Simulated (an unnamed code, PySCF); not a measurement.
# Timings for C3H4N2: MP2 and more

C3H4N2 (SMILES N#CC=CN) has 9 atoms, and is taken here as neutral and with spin multiplicity 1. A run at the MP2/def2-TZVPP level (211 basis functions) needed 4.5 s in the unnamed code, on 2 threads of an Arm Neoverse V1.

Neighbour distances: C–N 1.18 to 1.36 Å, C–C 1.37 to 1.42 Å, N–H 1.02 Å, C–H 1.10 Å. Single points, computed with the unnamed code. Hardware for each run: 2 threads of an Arm Neoverse V1.

| Method | Basis | Energy (hartree) | Correlation energy (hartree) | HOMO–LUMO gap (eV) | Dipole (D) | Wall time | Notes |
| --- | --- | --- | --- | --- | --- | --- | --- |
| PBE0 | def2-TZVPD (221 functions) | −226.01898 | – | 5.83 | 5.45 | 6.0 s | also forces |
| MP2 | def2-TZVPP (211 functions) | −225.76218 | −0.86997 | – | – | 4.5 s | 5 frozen orbitals |
| CCSD(T) | def2-SVP (90 functions) | −225.40467 | −0.77057 | – | – | 5.1 s | 5 frozen orbitals |

No ratio to PBE0/def2-TZVPD is drawn for MP2/def2-TZVPP or CCSD(T)/def2-SVP, since the runs differ in settings.

Another geometry was used too. Neighbour distances: C–N 1.16 to 1.35 Å, C–C 1.35 to 1.41 Å, N–H 1.00 to 1.01 Å, C–H 1.08 Å. NMR calculations, computed with PySCF 2.14.0 (with in-house routines). Settings: pcSseg-2 (236 functions); density fitting. Each run used 1 thread of an Arm Neoverse N1.

| Method | Mean C shielding (ppm) | Mean H shielding (ppm) | HOMO–LUMO gap (eV) |
| --- | --- | --- | --- |
| KT3 | 76.2 | 26.77 | 4.10 |
| B97-2 | 70.4 | 26.72 | 5.75 |

Another geometry was used too. Neighbour distances: C–N 1.15 to 1.36 Å, C–C 1.34 to 1.40 Å, N–H 1.00 to 1.01 Å, C–H 1.08 Å. Single point, run with the unnamed code. Settings: def2-SVP (90 functions); no search from other starts. r²SCAN-D4 took 1.5 s on 2 threads of an Arm Neoverse V1. Result: energy −225.89617 hartree, HOMO–LUMO gap 4.50 eV.

The MP2/def2-TZVPP run was launched with `dft run input.yaml --threads 2 --pin off --max-ram 5220MiB --events-out events.jsonl --progress --plain --runs-dir runs`.

Times are wall-clock times, each measured once on a host shared with other jobs, which makes it rough. The unnamed code was a development build of December 2026, and later builds may differ in speed. Unless noted, its times include a search for a lower state from other starts. Results belong to these settings; their convergence is not shown here.
